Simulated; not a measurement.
# The cost of calculations on CH5FGa2

CH5FGa2 (SMILES [CH3][GaH][GaH][F]) has 9 atoms, and is taken here as neutral and with spin multiplicity 3, which need not be its ground state. A run at the PBE-QIDH/def2-TZVP level (188 basis functions) took 17 s, on 4 threads of an Arm Neoverse V1. Every run below took under five minutes.

Neighbour distances include: Ga–Ga 2.47 Å, Ga–F 1.78 Å, Ga–C 1.97 Å, Ga–H 1.57 to 1.58 Å. Single points, run with an electronic-structure code. Settings: unrestricted. Each one ran with 4 threads of an Arm Neoverse V1.
- ωB97X (aug-cc-pVTZ, 325 functions): 2.1 min; energy −3990.76012 hartree
- PBE-QIDH (def2-TZVP, 188 functions; 20 frozen orbitals): 17 s; energy −3989.28375 hartree

No ratio is drawn from the two times, since the runs differ in settings.

The PBE-QIDH/def2-TZVP run was launched with `dft run in.yaml --threads 4 --pin off --events-out ev --progress --plain --max-ram 10444MiB`.

Each time is the wall time of a single run on a shared host, where other jobs can slow it. The program was a development build of December 2026, and later builds may differ in speed. Unless noted, its times include a search for a lower state from other starts. The results hold for the settings shown, and need not be converged.
